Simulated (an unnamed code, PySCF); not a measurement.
# Timings for C5H8BCl: r²SCAN, PBE0 and more

C5H8BCl (SMILES CC#CBCCCl) has 15 atoms, and is taken here as neutral and with spin multiplicity 1.

Neighbour distances include: C–Cl 1.80 Å, C–C 1.21 to 1.52 Å, B–C 1.49 to 1.58 Å, C–H 1.09 Å. Single points, run with the unnamed code. Hardware for each run: 4 threads of an Arm Neoverse V1.

| Method | Basis | Energy (hartree) | Wall time | Notes |
| --- | --- | --- | --- | --- |
| r²SCAN-D4 | def2-SVP (142 functions) | −679.86694 | 1.8 s | no search from other starts |
| HF | STO-3G (47 functions) | −670.58840 | 0.18 s |  |

No cost ratio is given, since the runs differ in settings.

Neighbour distances include: C–Cl 1.80 Å, C–C 1.21 to 1.52 Å, B–C 1.49 to 1.58 Å, C–H 1.09 Å. TDDFT calculation with polarisability, computed with PySCF 2.14.0 (with in-house routines). Settings: def2-SVPD (211 functions); density fitting; PBE0 (6 singlets and 2 triplets). Result: lowest singlet excitation 3.97 eV, HOMO–LUMO gap 5.68 eV.

The r²SCAN-D4/def2-SVP run was launched with `dft run input.yaml --threads 4 --pin off --max-ram 7830MiB --events-out events.jsonl --progress --plain --runs-dir runs`.

Each time is the wall time of a single run on a shared host, where other jobs can slow it. The unnamed code was a development build of December 2026, and later builds may differ in speed. Unless noted, its times include a search for a lower state from other starts. The results hold for the settings shown, and need not be converged.
